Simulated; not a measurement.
# CHS2Si: results and run times by method

CHS2Si (SMILES C1=[Si]SS1) has 5 atoms, and is taken here as neutral and with spin multiplicity 2. A run at the r²SCAN-D4/def2-SVP level (73 basis functions) needed 2.1 s, on 2 threads of an Intel Xeon Platinum 8259CL (Cascade Lake). Every run below took under ten seconds.

Neighbour distances include: S–S 2.04 Å, Si–S 2.38 Å, C–S 1.71 Å, Si–C 1.85 Å. Single points, run with an electronic-structure code. Settings: unrestricted. Each one ran with 2 threads of an Intel Xeon Platinum 8259CL (Cascade Lake).

| Method | Basis | Energy (hartree) | Wall time | Notes |
| --- | --- | --- | --- | --- |
| r²SCAN-D4 | def2-SVP (73 functions) | −1124.05320 | 2.1 s | no search from other starts |
| HF | STO-3G (33 functions) | −1109.86158 | 1.0 s |  |

No ratio is drawn from the two times, since the runs differ in settings.

The r²SCAN-D4/def2-SVP run was launched with `dft run input.yaml --threads 2 --pin off --max-ram 4350MiB --events-out events.jsonl --progress --plain --runs-dir runs`.

Times are wall-clock times, each measured once on a host shared with other jobs, which makes it rough. The times of the program are those of a development build of December 2026. Unless noted, its times include a search for a lower state from other starts. Results belong to these settings; their convergence is not shown here.
